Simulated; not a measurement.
Timings for Ca2TiAlSi2O9F: PBE and r²SCAN

The system is a periodic cell of composition Ca2TiAlSi2O9F. A run at the r²SCAN level (16 atoms, 5×5×4 k mesh) finished in 3.2 min, on 1 thread of an Arm Neoverse V1.

Cell: 16 atoms, space group P1, edges of 5.425, 5.470 and 7.149 Å, angles of 104.9°, 104.4° and 105.6°, 11.60 Å³ per atom. Single points with forces, stress, populations and field gradients, computed with an electronic-structure code. Settings: a 5×5×4 k mesh; no spin polarisation. Each run used 1 thread of an Arm Neoverse V1.

Method  Basis        Gap (eV)  Pressure (GPa)  Largest force (eV/Å)  Wall time
PBE     PAW, 420 eV  3.34      −0.4            0.134                 1.8 min
r²SCAN  PAW, 500 eV  3.73      −5.6            0.369                 3.2 min

No cost ratio is given, since the runs differ in settings.

The r²SCAN run was launched with:
    dft run input.yaml --threads 1 --pin off --max-ram 2560MiB --backend cpu --events-out ev --progress --plain --runs-dir out

Times are wall-clock times, each measured once on a shared host, where other jobs can slow it. The program was a development build of December 2026, and later builds may differ in speed. Gaps are read on the k mesh, which can miss the band edges. Results belong to these settings; their convergence is not shown here.
